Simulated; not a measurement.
# Li3H5: results and run times by method

Li3H5 has 8 atoms, and is taken here with a charge of +1 and with spin multiplicity 2. A run at the CCSD(T)/def2-TZVPP level (127 basis functions) took 17 s, on 4 threads of an Intel Xeon at 2.5 GHz, building on an earlier run.

Neighbour distances: Li–H 1.62 to 1.81 Å, H–H 0.75 Å. No bond of normal length joins Li3H3 and H2, which come within 2.07 Å. Single points, run with an electronic-structure code. Settings: unrestricted; no search from other starts. Each run used 4 threads of an Intel Xeon at 2.5 GHz.

| Method | Basis | Energy (hartree) | Correlation energy (hartree) | Wall time | Notes |
| --- | --- | --- | --- | --- | --- |
| BLYP-D4 | def2-TZVP (72 functions) | −25.27874 | – | 1.3 s | started from an earlier run |
| PBE-D4 | def2-TZVP (72 functions) | −25.20209 | – | 1.4 s | started from an earlier run; also forces |
| r²SCAN-D4 | def2-TZVP (72 functions) | −25.27019 | – | 2.0 s | started from an earlier run |
| HF | STO-3G (20 functions) | −24.60164 | – | 0.21 s |  |
| BHLYP-D4 | def2-TZVP (72 functions) | −25.28286 | – | 1.4 s | started from an earlier run |
| LC-ωPBE | def2-TZVP (72 functions) | −25.25735 | – | 1.5 s | started from an earlier run |
| ωB97M-V | def2-TZVP (72 functions) | −25.23399 | – | 4.1 s | started from an earlier run |
| B2PLYP | def2-TZVP (72 functions) | −25.25611 | – | 1.5 s | no frozen orbitals; started from an earlier run |
| MP2 | def2-TZVP (72 functions) | −25.17436 | −0.17423 | 0.55 s | no frozen orbitals; started from an earlier run |
| RPA@PBE | def2-TZVP (72 functions) | −25.39270 | −0.40279 | 1.6 s | no frozen orbitals; started from an earlier run |
| CCSD(T) | def2-TZVPP (127 functions) | −25.23739 | −0.23271 | 17 s | no frozen orbitals; started from an earlier run |

No ratio to PBE-D4/def2-TZVP is drawn for the higher levels, since the runs differ in settings.

The CCSD(T)/def2-TZVPP run was launched with `dft run in.yaml --threads 4 --pin off --events-out ev --progress --plain --max-ram 3916MiB`.

Times are wall-clock times, each measured once on a shared host, where other jobs can slow it. The program was a development build of December 2026, and later builds may differ in speed. The results hold for the settings shown, and need not be converged.
